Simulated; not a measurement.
# CH9AlNSi: results and run times by method

CH9AlNSi (SMILES C[SiH+][AlH2-][NH3+]) has 13 atoms, and is taken here with a charge of +1 and with spin multiplicity 1. A run at the r²SCAN-D4/def2-SVP level (109 basis functions) took 1.3 s, on 2 threads of an Intel Xeon 6975P-C (Granite Rapids). Every run below took under ten seconds.

Neighbour distances include: Al–Si 2.52 Å, Si–C 1.90 Å, Al–N 2.02 Å, Si–H 1.48 Å. Single points, computed with an electronic-structure code. Hardware for each run: 2 threads of an Intel Xeon 6975P-C (Granite Rapids).
- r²SCAN-D4 (def2-SVP, 109 functions; no search from other starts): 1.3 s; energy −629.58502 hartree, HOMO–LUMO gap 2.74 eV
- HF (STO-3G, 37 functions): 0.14 s; energy −620.88792 hartree

No ratio is drawn from the two times, since the runs differ in settings.

The r²SCAN-D4/def2-SVP run was launched with `dft run input.yaml --threads 2 --pin off --max-ram 4350MiB --events-out events.jsonl --progress --plain --runs-dir runs`.

Times are wall-clock times, each measured once on a host shared with other jobs, which makes it rough. The times of the program are those of a development build of December 2026. Unless noted, its times include a search for a lower state from other starts. Results belong to these settings; their convergence is not shown here.
